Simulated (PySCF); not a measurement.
# C7H7N: results and run times by method

C7H7N (SMILES C=Cc1ccncc1) has 15 atoms, and is taken here as neutral and with spin multiplicity 1. An NMR calculation at the PBE0/pcSseg-2 level (386 basis functions) needed 1.9 min in PySCF, on 2 threads of an Intel Xeon at 2.5 GHz.

Neighbour distances: C–N 1.33 Å, C–C 1.33 to 1.46 Å, C–H 1.08 to 1.09 Å. NMR calculations, computed with PySCF 2.14.0 (with in-house routines). Settings: pcSseg-2 (386 functions); density fitting. Hardware for each run: 2 threads of an Intel Xeon at 2.5 GHz.

| Method | Mean C shielding (ppm) | Mean H shielding (ppm) | HOMO–LUMO gap (eV) | Wall time | Notes |
| --- | --- | --- | --- | --- | --- |
| KT3 | 50.9 | 24.46 | 3.68 | 2.4 min |  |
| B97-2 | 44.1 | 24.23 | 5.40 | 1.7 min |  |
| PBE0 | 41.8 | 24.05 | 5.67 | 1.9 min | also field gradients |
| ωB97X-D | 40.5 | 24.14 | 9.12 | 2.3 min |  |

With matching settings and hardware, ωB97X-D took about as long as KT3. No ratio to KT3 is drawn for PBE0, since the runs differ in settings.

Times are wall-clock times, each measured once on a shared host, where other jobs can slow it. The results hold for the settings shown, and need not be converged.
